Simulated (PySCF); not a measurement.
# What CAM-B3LYP and PBE0 cost for C2H2Cl2Mg

C2H2Cl2Mg has 7 atoms, and is taken here as neutral and with spin multiplicity 1. An NMR calculation at the PBE0/pcSseg-2 level (214 basis functions) finished in 38 s in PySCF, on 1 thread of an Intel Xeon Platinum 8259CL (Cascade Lake). Every run below took under a minute.

Neighbour distances: Mg–Cl 2.23 Å, Mg–C 2.55 Å, C–C 1.21 Å, C–H 1.08 Å. TDDFT calculation with polarisability, run with PySCF 2.14.0 (with in-house routines). Settings: def2-SVPD (131 functions); density fitting. CAM-B3LYP (6 singlets and 2 triplets) took 18 s on 1 thread of an Intel Xeon Platinum 8259CL (Cascade Lake). Result: lowest singlet excitation 6.45 eV, HOMO–LUMO gap 9.66 eV.

The geometry is the same as above. NMR calculation with field gradients, computed with PySCF 2.14.0 (with in-house routines). Settings: pcSseg-2 (214 functions); density fitting. PBE0 took 38 s on 1 thread of an Intel Xeon Platinum 8259CL (Cascade Lake). Result: mean C shielding 96.8 ppm, mean H shielding 28.16 ppm, HOMO–LUMO gap 7.36 eV.

Times are wall-clock times, each measured once on a host shared with other jobs, which makes it rough. The results hold for the settings shown, and need not be converged.
